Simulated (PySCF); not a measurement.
Timings for C5H11N: KT2 and B3LYP

C5H11N (SMILES CCC=NCC) has 17 atoms, and is taken here as neutral and with spin multiplicity 1. An NMR calculation at the B3LYP/pcSseg-1 level (157 basis functions) took 16 s in PySCF, on 1 thread of an Arm Neoverse V1.

Neighbour distances: C–N 1.26 to 1.44 Å, C–C 1.50 to 1.52 Å, C–H 1.09 to 1.10 Å. NMR calculations, computed with PySCF 2.14.0 (with in-house routines). Settings: pcSseg-1 (157 functions); density fitting. Each one ran with 1 thread of an Arm Neoverse V1.

Method  Mean C shielding (ppm)  Mean H shielding (ppm)  HOMO–LUMO gap (eV)  Wall time  Notes
KT2     130.9                   29.16                   4.61                14 s       continuum solvent, acetonitrile
B3LYP   124.3                   29.37                   6.47                16 s       continuum solvent, tetrahydrofuran

No ratio is drawn from the two times, since the runs differ in settings.

Each time is the wall time of a single run on a host shared with other jobs, which makes it rough. The results hold for the settings shown, and need not be converged.
